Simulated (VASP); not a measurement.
# What r²SCAN and HSE06 cost for BaRh2Si2

The system is a crystal of composition BaRh2Si2. A run at the HSE06 level (5 atoms, 3×3×3 k mesh) finished in 1.8 h in VASP, with 1 MPI rank on an Intel Xeon.

Cell: 5 atoms, space group I4/mmm, edges of 4.179, 4.179 and 6.693 Å, angles of 71.8°, 71.8° and 90°, 20.98 Å³ per atom. Single point with forces, stress and populations, computed with VASP 6.6.1. Settings: plane waves to 400 eV with PAW (Ba_sv, Rh_pv, Si); a 3×3×3 k mesh; spin-polarised. HSE06 took 1.8 h with 1 MPI rank on an Intel Xeon. Result: no gap, pressure 9.2 GPa, largest force 2.824 eV/Å, net moment 0.57 μB.

The forces show that the atoms are well away from equilibrium. The time of HSE06 includes a first step with PBE, which took 24 s.

Another cell: 5 atoms, space group I4/mmm, edges of 4.255, 4.255 and 6.814 Å, angles of 71.8°, 71.8° and 90°, 22.14 Å³ per atom. Single point with forces and stress, computed with VASP 6.6.1. Settings: plane waves to 550 eV with PAW (Ba_sv, Rh_pv, Si); an 8×8×8 k mesh; no spin polarisation. r²SCAN took 7.8 min with 1 MPI rank on an Intel Xeon Platinum 8488C (Sapphire Rapids). Result: no gap, pressure 3.8 GPa, largest force 2.296 eV/Å.

The forces show that the atoms are well away from equilibrium. The time of r²SCAN includes a first step with PBE, which took 2.2 min.

Each step of the HSE06 run was launched with `mpirun -np 1 vasp_std > vasp.out`.

Each time is the wall time of a single run on a host shared with other jobs, which makes it rough. The 3×3×3 mesh is coarse, and a denser one would cost more. The results hold for the settings shown, and need not be converged.
